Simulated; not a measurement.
# Timings for CH5BiS: LDA, CCSD(T) and more

CH5BiS has 8 atoms, and is taken here as neutral and with spin multiplicity 1. A run at the CCSD(T)/def2-TZVPP level (193 basis functions) needed 50 s, on 4 threads of an Arm Neoverse V2, building on an earlier run. Every run below took under a minute.

Neighbour distances: Bi–S 2.53 Å, C–S 1.82 Å, Bi–H 1.79 to 1.80 Å, C–H 1.09 Å. Single points, computed with an electronic-structure code. Settings: no search from other starts; core potential; started from an earlier run. Hardware for each run: 4 threads of an Arm Neoverse V2.

| Method | Basis | Energy (hartree) | Correlation energy (hartree) | HOMO–LUMO gap (eV) | Wall time | Notes |
| --- | --- | --- | --- | --- | --- | --- |
| LDA | def2-TZVP (148 functions) | −651.91451 | – | 3.25 | 0.60 s |  |
| revPBE-D4 | def2-TZVP (148 functions) | −653.97965 | – | 3.42 | 1.0 s |  |
| B97M-V | def2-TZVP (148 functions) | −653.86260 | – | 3.86 | 4.4 s |  |
| r²SCAN-D4 | def2-TZVP (148 functions) | −654.01290 | – | 3.84 | 2.3 s |  |
| HF | def2-TZVP (148 functions) | −651.88220 | – | 10.85 | 0.70 s |  |
| B3LYP-D4 | def2-TZVP (148 functions) | −654.07539 | – | 4.84 | 1.4 s |  |
| HSE06-D4 | def2-TZVP (148 functions) | −653.77004 | – | 4.54 | 1.5 s |  |
| PBE0-D4 | def2-TZVP (148 functions) | −653.78142 | – | 5.30 | 1.4 s |  |
| MP2 | def2-TZVP (148 functions) | −652.66543 | −0.78322 | – | 1.1 s | 10 frozen orbitals |
| RPA@PBE | def2-TZVP (148 functions) | −653.00494 | −1.16732 | – | 2.3 s | 10 frozen orbitals |
| CCSD(T) | def2-TZVPP (193 functions) | −652.72394 | −0.84020 | – | 50 s | 10 frozen orbitals |

No ratio to LDA/def2-TZVP is drawn for the higher levels, because of different settings or a start from an earlier run.

The CCSD(T)/def2-TZVPP run was launched with `dft run in.yaml --threads 4 --pin off --events-out ev --progress --plain --max-ram 3916MiB`.

Times are wall-clock times, each measured once on a shared host, where other jobs can slow it. The program was a development build of December 2026, and later builds may differ in speed. Results belong to these settings; their convergence is not shown here.
